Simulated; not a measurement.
# The cost of calculations on Cd2SCl2

Cd2SCl2 has 5 atoms, and is taken here with a charge of +1 and with spin multiplicity 2. A run at the CCSD(T)/def2-SVP level (116 basis functions) needed 1.8 min, on 4 threads of an Arm Neoverse V1, building on an earlier run. Every run below took under five minutes.

Neighbour distances: Cd–Cd 3.47 Å, Cd–Cl 2.29 Å, Cd–S 2.33 Å. Single points, run with an electronic-structure code. Settings: unrestricted; no search from other starts; core potential; started from an earlier run. Each run used 4 threads of an Arm Neoverse V1.

| Method | Basis | Energy (hartree) | Correlation energy (hartree) | Wall time | Notes |
| --- | --- | --- | --- | --- | --- |
| PBE-D4 | def2-TZVP (191 functions) | −1653.46318 | – | 6.0 s |  |
| r²SCAN-D4 | def2-TZVP (191 functions) | −1654.02069 | – | 15 s |  |
| PBE0-D4 | def2-TZVP (191 functions) | −1653.53542 | – | 11 s |  |
| CCSD(T) | def2-SVP (116 functions) | −1650.76383 | −1.12256 | 1.8 min | 15 frozen orbitals |

No ratio to PBE-D4/def2-TZVP is drawn for r²SCAN-D4/def2-TZVP, PBE0-D4/def2-TZVP or CCSD(T)/def2-SVP, because of different settings or a start from an earlier run.

The CCSD(T)/def2-SVP run was launched with `dft run in.yaml --threads 4 --pin off --events-out ev --progress --plain --max-ram 3916MiB`.

Times are wall-clock times, each measured once on a shared host, where other jobs can slow it. The times of the program are those of a development build of December 2026. The results hold for the settings shown, and need not be converged.
